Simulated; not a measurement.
# How long does r²SCAN take for C2H6FIn?

C2H6FIn has 10 atoms, and is taken here as neutral and with spin multiplicity 1. A run at the r²SCAN-D4/def2-SVP level (98 basis functions) took 1.8 s, on 2 threads of an Arm Neoverse V1. Every run below took under ten seconds.

Neighbour distances: In–F 2.06 Å, C–C 1.32 Å, C–H 1.08 Å. No bond of normal length joins C2H4, InF, H and H, which come within 0.80 Å. Single points, run with an electronic-structure code. Each one ran with 2 threads of an Arm Neoverse V1.

| Method | Basis | Energy (hartree) | Wall time | Notes |
| --- | --- | --- | --- | --- |
| r²SCAN-D4 | def2-SVP (98 functions) | −369.61753 | 1.8 s | no search from other starts; core potential |
| HF | STO-3G (48 functions) | −5859.05296 | 0.38 s |  |

No cost ratio is given, since the runs differ in settings.

The r²SCAN-D4/def2-SVP run was launched with `dft run input.yaml --threads 2 --pin off --max-ram 4350MiB --events-out events.jsonl --progress --plain --runs-dir runs`.

Each time is the wall time of a single run on a host shared with other jobs, which makes it rough. The program was a development build of December 2026, and later builds may differ in speed. Unless noted, its times include a search for a lower state from other starts. Results belong to these settings; their convergence is not shown here.
